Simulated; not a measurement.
Timings for GeSiPH: PBE, CCSDT(Q) and more

GeSiPH has 4 atoms, and is taken here as neutral and with spin multiplicity 1. A run at the CCSDT(Q)/cc-pVDZ level (68 basis functions) finished in 15 s, on 1 thread of an Arm Neoverse V2. Every run below took under a minute.

Neighbour distances: Ge–P 2.70 Å, Ge–Si 2.30 Å, Si–P 2.20 Å, P–H 1.44 Å. Single points, computed with an electronic-structure code. Each run used 1 thread of an Arm Neoverse V2.

Method     Basis                     Energy (hartree)  Correlation energy (hartree)  Dipole (D)  Wall time  Notes
PBE        cc-pVDZ (68 functions)    −2707.76252       –                             –           9.0 s      unrestricted
r²SCAN     cc-pVDZ (68 functions)    −2708.30495       –                             1.52        23 s       unrestricted; also forces
HF         cc-pVDZ (68 functions)    −2705.52369       –                             –           6.5 s      unrestricted
B3LYP      cc-pVDZ (68 functions)    −2708.45185       –                             –           4.4 s      unrestricted
CAM-B3LYP  cc-pVDZ (68 functions)    −2708.48397       –                             –           5.5 s      unrestricted
ωB97X-V    cc-pVDZ (68 functions)    −2708.05759       –                             –           15 s       unrestricted
B2PLYP     cc-pVDZ (68 functions)    −2707.69723       –                             –           8.5 s      24 frozen orbitals; unrestricted
MP2        def2-SVPD (94 functions)  −2705.39138       −0.30117                      –           3.2 s      24 frozen orbitals; also forces
RPA@PBE    cc-pVDZ (68 functions)    −2705.98652       −0.50261                      –           15 s       24 frozen orbitals; unrestricted
CCSD(T)    cc-pVDZ (68 functions)    −2705.86016       −0.34014                      –           4.2 s      24 frozen orbitals; also forces
CCSDT(Q)   cc-pVDZ (68 functions)    −2705.86346       −0.34343                      –           15 s       24 frozen orbitals

No ratio to PBE/cc-pVDZ is drawn for the higher levels, because of different settings or searches for a lower state. ⟨S²⟩ of the unrestricted determinant reaches 0.42, against 0.00 for a pure spin state. CCSDT(Q)/cc-pVDZ lies 3.30 millihartree below CCSD(T)/cc-pVDZ.

Another geometry was used too. Neighbour distances: Ge–P 2.20 Å, Ge–Si 2.58 Å, Si–P 2.15 Å, P–H 1.36 Å. The geometry need not be a minimum. Single points, computed with an electronic-structure code. Settings: cc-pVDZ (68 functions). Each one ran with 1 thread of an Arm Neoverse N1.

Method         Energy (hartree)  HOMO–LUMO gap (eV)  Wall time  Notes
PBE            −2707.76228       1.88                3.2 s
MRCISD+Q(8,8)  −2705.85754       –                   47 s       frozen core

On like hardware and at like settings, MRCISD+Q(8,8) took about 14 times as long as PBE.

The CCSDT(Q)/cc-pVDZ run was launched with:
    dft run in.yaml --threads 1 --pin off --events-out ev --progress --plain --max-ram 2393MiB

Times are wall-clock times, each measured once on a shared host, where other jobs can slow it. The program was a development build of December 2026, and later builds may differ in speed. Unless noted, its times include a search for a lower state from other starts. Results belong to these settings; their convergence is not shown here.
